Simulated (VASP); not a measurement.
# How long does HSE06 take for WIn3?

The system is a crystal of composition WIn3. A run at the HSE06 level (4 atoms, 3×3×3 k mesh) needed 25 min in VASP, with 1 MPI rank on a virtual AMD Turin.

Starting cell: 4 atoms, space group Pm-3m, edges of 4.425 Å, angles of 90°, 21.67 Å³ per atom. Relaxations of cell and atoms, computed with VASP 6.6.1. Settings: no spin polarisation. Each run used 1 MPI rank on an Intel Xeon.

| Method | Basis | k mesh | Relaxed volume (Å³/atom) | Gap (eV) | Wall time |
| --- | --- | --- | --- | --- | --- |
| PBE | PAW (In_d, W_sv), 600 eV | 10×10×10 | 21.01 | none | 5.0 min |
| r²SCAN | PAW (In_d, W_sv), 550 eV | 4×4×4 | 20.45 | none | 5.0 min |

No cost ratio is given, since the runs differ in settings. The time of r²SCAN includes a first relaxation with PBE, which took 48 s.

Another cell: 4 atoms, space group Pm-3m, edges of 4.450 Å, angles of 90°, 22.03 Å³ per atom. Single point with fields on a grid, run with VASP 6.6.1. Settings: plane waves to 400 eV with PAW (In_d, W_sv); a 3×3×3 k mesh; no spin polarisation. HSE06 took 25 min with 1 MPI rank on a virtual AMD Turin. Result: no gap, pressure −7.2 GPa.

The time of HSE06 includes a first step with PBE, which took 16 s. A busy host probably lengthened the run of HSE06.

Each step of the HSE06 run was launched with `mpirun -np 1 vasp_std > vasp.out`.

Times are wall-clock times, each measured once on a shared host, where other jobs can slow it. The 3×3×3 mesh is coarse, and a denser one would cost more. The results hold for the settings shown, and need not be converged.
